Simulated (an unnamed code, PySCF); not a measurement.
# C2H4KO: results and run times by method

C2H4KO has 8 atoms, and is taken here with a charge of +1 and with spin multiplicity 1. A run at the CCSD(T)/def2-TZVPPD level (218 basis functions) took 21 s in the unnamed code, on 4 threads of an AMD EPYC 9R45 (Zen 5).

Neighbour distances: K–O 2.54 Å, C–O 1.21 Å, C–C 1.48 Å, C–H 1.09 to 1.11 Å. Single points, run with the unnamed code. Hardware for each run: 4 threads of an AMD EPYC 9R45 (Zen 5).

| Method | Basis | Energy (hartree) | Correlation energy (hartree) | HOMO–LUMO gap (eV) | Wall time | Notes |
| --- | --- | --- | --- | --- | --- | --- |
| PBE-D4 | def2-TZVPPD (218 functions) | −753.27479 | – | – | 0.75 s |  |
| revPBE-D4 | def2-TZVPPD (218 functions) | −753.54318 | – | – | 0.80 s |  |
| B97M-V | def2-TZVPPD (218 functions) | −753.50491 | – | – | 2.8 s |  |
| r²SCAN-D4 | def2-TZVPPD (218 functions) | −753.55769 | – | – | 1.3 s |  |
| HF | STO-3G (32 functions) | −744.00075 | – | – | 0.10 s |  |
| HSE06-D4 | def2-TZVPPD (218 functions) | −753.31578 | – | – | 1.1 s |  |
| PBE0-D4 | def2-TZVPPD (218 functions) | −753.33236 | – | 6.96 | 1.0 s |  |
| ωB97M-V | def2-TZVPPD (218 functions) | −753.59008 | – | – | 2.9 s |  |
| B2PLYP | def2-TZVPPD (218 functions) | −753.41086 | – | – | 1.9 s | 8 frozen orbitals |
| MP2 | def2-QZVPPD (394 functions) | −752.84635 | −0.80424 | – | 6.0 s | 8 frozen orbitals |
| CCSD(T) | def2-TZVPPD (218 functions) | −752.79958 | −0.77554 | – | 21 s | 8 frozen orbitals |

With matching settings and hardware, ωB97M-V/def2-TZVPPD took about 1.1 times as long as B97M-V/def2-TZVPPD, B2PLYP/def2-TZVPPD about 0.67 times and CCSD(T)/def2-TZVPPD about 7.5 times. A ratio under one can come from fewer iterations or a quieter host. No ratio to B97M-V/def2-TZVPPD is drawn for MP2/def2-QZVPPD, since the runs differ in settings.

Another geometry was used too. Neighbour distances: K–O 2.50 Å, C–O 1.22 Å, C–C 1.48 Å, C–H 1.10 to 1.11 Å. Single points, computed with PySCF 2.14.0 (with in-house routines). Settings: def2-TZVP (150 functions); density fitting. Hardware for each run: 1 thread of an Arm Neoverse N1.

| Method | Energy (hartree) | HOMO–LUMO gap (eV) |
| --- | --- | --- |
| OPBE | −753.60380 | 4.21 |
| r²SCAN-D3(BJ) | −753.55548 | 4.73 |
| HF | −752.02091 | 12.87 |
| PBE0-D3(BJ) | −753.33065 | 6.96 |

The CCSD(T)/def2-TZVPPD run was launched with `dft run in.yaml --threads 4 --pin off --events-out ev --progress --plain --max-ram 9574MiB`.

Times are wall-clock times, each measured once on a host shared with other jobs, which makes it rough. The times of the unnamed code are those of a development build of December 2026. Unless noted, its times include a search for a lower state from other starts. The results hold for the settings shown, and need not be converged.
